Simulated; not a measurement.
# What PBEsol and HSE06 cost for NiAl31As32

The system is a supercell of composition NiAl31As32 with a charge of −1 per cell. A run at the HSE06 level (64 atoms, 1×1×1 shifted k mesh) needed 70 s, on one NVIDIA GB300 GPU and 8 threads of an Arm Neoverse V2.

Cell: 64 atoms, edges of 11.348 Å, angles of 90°, 22.83 Å³ per atom. Single point with forces, populations and analysis of states, run with an electronic-structure code. Settings: plane waves to 420 eV with PAW; a 1×1×1 shifted k mesh; no spin polarisation; symmetry off. HSE06 took 70 s on one NVIDIA GB300 GPU and 8 threads of an Arm Neoverse V2. Result: gap 1.16 eV, largest force 0.753 eV/Å.

The forces show that the atoms are well away from equilibrium.

Starting cell: 64 atoms, edges of 11.348 Å, angles of 90°, 22.83 Å³ per atom. Its atoms' positions may differ from those above. Relaxation of the atoms, computed with an electronic-structure code. Further output: populations. Settings: plane waves to 420 eV with PAW; a 1×1×1 shifted k mesh; no spin polarisation; symmetry off. PBEsol took 6.5 s on one NVIDIA GB300 GPU and 8 threads of an Arm Neoverse V2. Result: no gap.

The HSE06 run was launched with `dft run in.yaml --threads 8 --pin off --max-ram 118750MiB --runs-dir r --events-out ev --progress --plain --backend cuda --devices 0,`.

Each time is the wall time of a single run on a host shared with other jobs, which makes it rough. Other jobs may have used the GPU too. The program was a development build of December 2026, and later builds may differ in speed. Gaps lie between the cell's highest filled and lowest empty level on the k mesh. The 1×1×1 mesh is coarse, and a denser one would cost more. The results hold for the settings shown, and need not be converged.
